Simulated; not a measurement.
# What HF and r²SCAN cost for CH2FLiS2

CH2FLiS2 has 7 atoms, and is taken here as neutral and with spin multiplicity 1. A run at the r²SCAN-D4/def2-SVP level (83 basis functions) finished in 1.7 s, on 2 threads of an Arm Neoverse V1. Every run below took under ten seconds.

Neighbour distances include: S–S 1.93 Å, C–S 1.64 Å, Li–S 2.46 to 2.59 Å, Li–F 1.53 Å. Single points, computed with an electronic-structure code. Each one ran with 2 threads of an Arm Neoverse V1.

| Method | Basis | Energy (hartree) | Wall time | Notes |
| --- | --- | --- | --- | --- |
| r²SCAN-D4 | def2-SVP (83 functions) | −942.58435 | 1.7 s | no search from other starts |
| HF | STO-3G (35 functions) | −930.22924 | 0.26 s |  |

No cost ratio is given, since the runs differ in settings.

The r²SCAN-D4/def2-SVP run was launched with `dft run input.yaml --threads 2 --pin off --max-ram 4350MiB --events-out events.jsonl --progress --plain --runs-dir runs`.

Each time is the wall time of a single run on a host shared with other jobs, which makes it rough. The program was a development build of December 2026, and later builds may differ in speed. Unless noted, its times include a search for a lower state from other starts. The results hold for the settings shown, and need not be converged.
